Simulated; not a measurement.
# Timings for As6P2: PBE, MP2 and more

As6P2 has 8 atoms, and is taken here as neutral and with spin multiplicity 5, which need not be its ground state. A run at the MP2/def2-SVP level (228 basis functions) finished in 53 s, on 4 threads of an Arm Neoverse V1, building on an earlier run. Every run below took under a minute.

Neighbour distances: As–As 2.39 to 2.57 Å, As–P 2.27 to 2.42 Å. Single points, computed with an electronic-structure code. Settings: def2-SVP (228 functions); unrestricted; no search from other starts; started from an earlier run. Each run used 4 threads of an Arm Neoverse V1.

| Method | Energy (hartree) | Correlation energy (hartree) | Wall time | Notes |
| --- | --- | --- | --- | --- |
| PBE-D4 | −14093.91663 | – | 13 s |  |
| revPBE-D4 | −14095.06353 | – | 12 s |  |
| r²SCAN-D4 | −14096.12623 | – | 35 s |  |
| HF | −14084.85356 | – | 44 s |  |
| PBE0-D4 | −14094.32547 | – | 40 s |  |
| MP2 | −14086.38860 | −1.53503 | 53 s | 64 frozen orbitals |

No ratio to PBE-D4 is drawn for r²SCAN-D4, PBE0-D4 or MP2, because of a start from an earlier run.

The MP2 run was launched with `dft run in.yaml --threads 4 --pin off --events-out ev --progress --plain --max-ram 6963MiB`.

Times are wall-clock times, each measured once on a host shared with other jobs, which makes it rough. The times of the program are those of a development build of December 2026. Results belong to these settings; their convergence is not shown here.
